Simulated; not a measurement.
# The cost of calculations on C2H5AlCaO

C2H5AlCaO has 10 atoms, and is taken here as neutral and with spin multiplicity 1. A run at the r²SCAN-D4/def2-SVP level (109 basis functions) needed 2.7 s, on 2 threads of an Arm Neoverse V2. Every run below took under ten seconds.

Neighbour distances include: Ca–Al 2.81 Å, Ca–O 2.06 Å, Ca–C 2.40 to 2.91 Å, Al–O 1.84 Å. Single points, run with an electronic-structure code. Each run used 2 threads of an Arm Neoverse V2.

| Method | Basis | Energy (hartree) | Wall time | Notes |
| --- | --- | --- | --- | --- |
| r²SCAN-D4 | def2-SVP (109 functions) | −1074.02718 | 2.7 s | no search from other starts |
| HF | STO-3G (42 functions) | −1060.45142 | 0.20 s |  |

No ratio is drawn from the two times, since the runs differ in settings.

The r²SCAN-D4/def2-SVP run was launched with `dft run input.yaml --threads 2 --pin off --max-ram 4350MiB --events-out events.jsonl --progress --plain --runs-dir runs`.

Times are wall-clock times, each measured once on a shared host, where other jobs can slow it. The times of the program are those of a development build of December 2026. Unless noted, its times include a search for a lower state from other starts. Results belong to these settings; their convergence is not shown here.
